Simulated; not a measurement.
# Ga2O3: results and run times by method

The system is a crystal of composition Ga2O3. A relaxation of cell and atoms at the r²SCAN level (10 atoms, 8×8×4 k mesh) took 2.9 min, on 2 threads of an Intel Xeon at 2.5 GHz (Skylake/Cascade Lake). Every run below took under five minutes.

Starting cell: 10 atoms, space group Cmcm, edges of 4.904, 4.904 and 7.284 Å, angles of 90°, 90° and 146.6°, 9.65 Å³ per atom. Relaxations of cell and atoms, run with an electronic-structure code. Settings: no spin polarisation.
- PBE (plane waves to 420 eV with PAW; 10×10×4 mesh; also fields on a grid): 1.7 min on 2 threads of an Arm Neoverse V2; relaxed volume 9.66 Å³/atom, gap 1.23 eV
- PBEsol (plane waves to 420 eV with PAW; 10×10×4 mesh; also fields on a grid): 2.7 min on 2 threads of an Arm Neoverse V1; relaxed volume 9.25 Å³/atom, gap 1.48 eV
- r²SCAN (plane waves to 500 eV with PAW; 8×8×4 mesh): 2.9 min on 2 threads of an Intel Xeon at 2.5 GHz (Skylake/Cascade Lake); relaxed volume 9.21 Å³/atom, gap 2.32 eV

No ratio to PBE is drawn for r²SCAN, since the runs differ in hardware and settings.

The r²SCAN run was launched with `dft run input.yaml --threads 2 --pin off --max-ram 5120MiB --backend cpu --events-out ev --progress --plain --runs-dir out`.

Each time is the wall time of a single run on a shared host, where other jobs can slow it. The times of the program are those of a development build of December 2026. Gaps are read on the k mesh, which can miss the band edges. Results belong to these settings; their convergence is not shown here.
